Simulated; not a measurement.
# The cost of calculations on AlSiH3OClF

AlSiH3OClF (SMILES [F][Al]([Cl])[O][SiH3]) has 8 atoms, and is taken here as neutral and with spin multiplicity 1. A run at the CCSD(T)/def2-TZVPP level (230 basis functions) needed 96 s, on 4 threads of an Arm Neoverse V1. Every run below took under five minutes.

Neighbour distances include: Al–Cl 2.07 Å, Al–F 1.63 Å, Si–O 1.63 Å, Al–O 1.66 Å. Single points, run with an electronic-structure code. Each run used 4 threads of an Arm Neoverse V1.

| Method | Basis | Energy (hartree) | Correlation energy (hartree) | HOMO–LUMO gap (eV) | Dipole (D) | Wall time | Notes |
| --- | --- | --- | --- | --- | --- | --- | --- |
| LDA | def2-TZVPP (230 functions) | −1164.46165 | – | 5.41 | – | 1.1 s |  |
| BLYP-D4 | def2-TZVPP (230 functions) | −1169.34578 | – | 5.56 | – | 1.8 s |  |
| B97M-V | def2-TZVPP (230 functions) | −1169.04512 | – | 6.20 | – | 8.0 s |  |
| r²SCAN-D4 | def2-TZVPP (230 functions) | −1169.19810 | – | 6.43 | 1.08 | 4.7 s | also forces |
| HSE06-D4 | def2-TZVPP (230 functions) | −1168.76292 | – | 7.14 | – | 3.3 s |  |
| PBE0-D4 | def2-TZVPP (230 functions) | −1168.79107 | – | 7.92 | – | 2.7 s |  |
| r²SCAN0-D4 | def2-TZVPP (230 functions) | −1169.16358 | – | 8.44 | – | 5.5 s |  |
| PBE-QIDH | def2-TZVPP (230 functions) | −1168.51753 | – | – | – | 4.8 s | 17 frozen orbitals |
| MP2 | def2-QZVPP (414 functions) | −1167.76432 | −0.94252 | – | – | 15 s | 17 frozen orbitals |
| RPA@PBE | def2-TZVPP (230 functions) | −1168.10740 | −1.39046 | – | – | 4.0 s | 17 frozen orbitals |
| CCSD(T) | def2-TZVPP (230 functions) | −1167.71388 | −0.93083 | – | – | 96 s | 17 frozen orbitals |

On like hardware and at like settings, PBE-QIDH/def2-TZVPP took about 4.3 times as long as LDA/def2-TZVPP, RPA@PBE/def2-TZVPP about 3.6 times and CCSD(T)/def2-TZVPP about 87 times. No ratio to LDA/def2-TZVPP is drawn for r²SCAN-D4/def2-TZVPP or MP2/def2-QZVPP, since the runs differ in settings.

The CCSD(T)/def2-TZVPP run was launched with `dft run in.yaml --threads 4 --pin off --events-out ev --progress --plain --max-ram 10444MiB`.

Each time is the wall time of a single run on a shared host, where other jobs can slow it. The program was a development build of December 2026, and later builds may differ in speed. Unless noted, its times include a search for a lower state from other starts. The results hold for the settings shown, and need not be converged.
